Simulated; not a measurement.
How long does r²SCAN take for GaAlSiH4F?

GaAlSiH4F has 8 atoms, and is taken here with a charge of +1 and with spin multiplicity 1. A run at the r²SCAN-D4/def2-SVP level (102 basis functions) finished in 2.4 s, on 2 threads of an Arm Neoverse V2. Every run below took under ten seconds.

Neighbour distances: Al–Si 2.59 Å, Al–F 1.75 Å, Si–H 1.50 Å, Al–H 1.52 to 1.68 Å. No bond of normal length joins AlSiH4F and Ga, which come within 2.25 Å. Single points, computed with an electronic-structure code. Hardware for each run: 2 threads of an Arm Neoverse V2.

Method     Basis                     Energy (hartree)  HOMO–LUMO gap (eV)  Wall time  Notes
r²SCAN-D4  def2-SVP (102 functions)  −2558.20051       3.79                2.4 s      no search from other starts
HF         STO-3G (45 functions)     −2525.62450       –                   2.2 s

No cost ratio is given, since the runs differ in settings.

The r²SCAN-D4/def2-SVP run was launched with:
    dft run input.yaml --threads 2 --pin off --max-ram 4350MiB --events-out events.jsonl --progress --plain --runs-dir runs

Times are wall-clock times, each measured once on a host shared with other jobs, which makes it rough. The program was a development build of December 2026, and later builds may differ in speed. Unless noted, its times include a search for a lower state from other starts. The results hold for the settings shown, and need not be converged.
